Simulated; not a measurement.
Timings for C2H3S: PBE, CCSD(T) and more

C2H3S has 6 atoms, and is taken here with a charge of −1 and with spin multiplicity 1. A run at the CCSD(T)/def2-TZVPPD level (176 basis functions) took 28 s, on 2 threads of an Intel Xeon Platinum 8375C (Ice Lake). Every run below took under a minute.

Neighbour distances: C–S 1.82 to 1.92 Å, C–C 1.48 Å, C–H 1.09 to 1.11 Å. The geometry need not be a minimum. Single points, run with an electronic-structure code. Settings: def2-TZVPPD (176 functions). Each one ran with 2 threads of an Intel Xeon Platinum 8375C (Ice Lake).

Method     Energy (hartree)  Correlation energy (hartree)  HOMO–LUMO gap (eV)  Wall time  Notes
PBE-D4     −475.91774        –                             –                   2.1 s
r²SCAN-D4  −476.11059        –                             –                   4.1 s
B3LYP-D4   −476.21423        –                             –                   3.3 s
PBE0-D4    −475.95370        –                             3.39                2.8 s
ωB97M-V    −476.12559        –                             –                   9.0 s
CCSD(T)    −475.53929        −0.58266                      –                   28 s       7 frozen orbitals

With matching settings and hardware, r²SCAN-D4 took about 2.0 times as long as PBE-D4, ωB97M-V about 4.3 times and CCSD(T) about 13 times. The highest filled level lies above zero in at least one run, where the extra charge is then held only by the finite basis.

The CCSD(T) run was launched with:
    dft run in.yaml --threads 2 --pin off --events-out ev --progress --plain --max-ram 4352MiB

Times are wall-clock times, each measured once on a host shared with other jobs, which makes it rough. The times of the program are those of a development build of December 2026. Unless noted, its times include a search for a lower state from other starts. Results belong to these settings; their convergence is not shown here.
